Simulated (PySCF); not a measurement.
# DyH2O at 2 levels of theory: results, times and hardware

DyH2O has 4 atoms, and is taken here with a charge of +2 and with spin multiplicity 1. A run at the ωB97X level (55 basis functions) finished in 2.6 s in PySCF, on 2 threads of an Intel Xeon Platinum 8488C (Sapphire Rapids), building on an earlier run.

Neighbour distances: Dy–O 2.39 Å, O–H 0.98 Å. Single points with forces, run with PySCF 2.14.0. Settings: Dy lcecp-0-SVP with ECP56, O def2-SVP, H def2-SVP (55 functions); density fitting; 10 f electrons in the core, outside the multiplicity; started from an earlier run. Each one ran with 2 threads of an Intel Xeon Platinum 8488C (Sapphire Rapids).

| Method | Energy (hartree) | HOMO–LUMO gap (eV) | Wall time |
| --- | --- | --- | --- |
| M06-L | −106.73860 | 7.01 | 3.3 s |
| ωB97X | −106.72751 | 13.28 | 2.6 s |

No cost ratio is given, because of a start from an earlier run.

The ωB97X run was launched with `OMP_NUM_THREADS=2 python run.py`.

Times are wall-clock times, each measured once on a shared host, where other jobs can slow it. The results hold for the settings shown, and need not be converged.
